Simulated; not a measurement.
# What HF and r²SCAN cost for C3HNNa

C3HNNa (SMILES [CH][C][C][N].[Na]) has 6 atoms, and is taken here as neutral and with spin multiplicity 2. A run at the r²SCAN-D4/def2-SVP level (76 basis functions) finished in 2.7 s, on 2 threads of an Arm Neoverse V1.

Neighbour distances: C–N 1.17 Å, C–C 1.25 to 1.34 Å, C–H 1.06 Å. No bond of normal length joins C3HN and Na, which come within 3.09 Å. Single points, run with an electronic-structure code. Settings: unrestricted. Each one ran with 2 threads of an Arm Neoverse V1.

| Method | Basis | Energy (hartree) | Wall time | Notes |
| --- | --- | --- | --- | --- |
| r²SCAN-D4 | def2-SVP (76 functions) | −331.53181 | 2.7 s | no search from other starts |
| HF | STO-3G (30 functions) | −326.17036 | 0.40 s |  |

No ratio is drawn from the two times, since the runs differ in settings. ⟨S²⟩ of the unrestricted determinant reaches 1.10, against 0.75 for a pure spin state.

The r²SCAN-D4/def2-SVP run was launched with `dft run input.yaml --threads 2 --pin off --max-ram 4350MiB --events-out events.jsonl --progress --plain --runs-dir runs`.

Each time is the wall time of a single run on a host shared with other jobs, which makes it rough. The times of the program are those of a development build of December 2026. Unless noted, its times include a search for a lower state from other starts. Results belong to these settings; their convergence is not shown here.
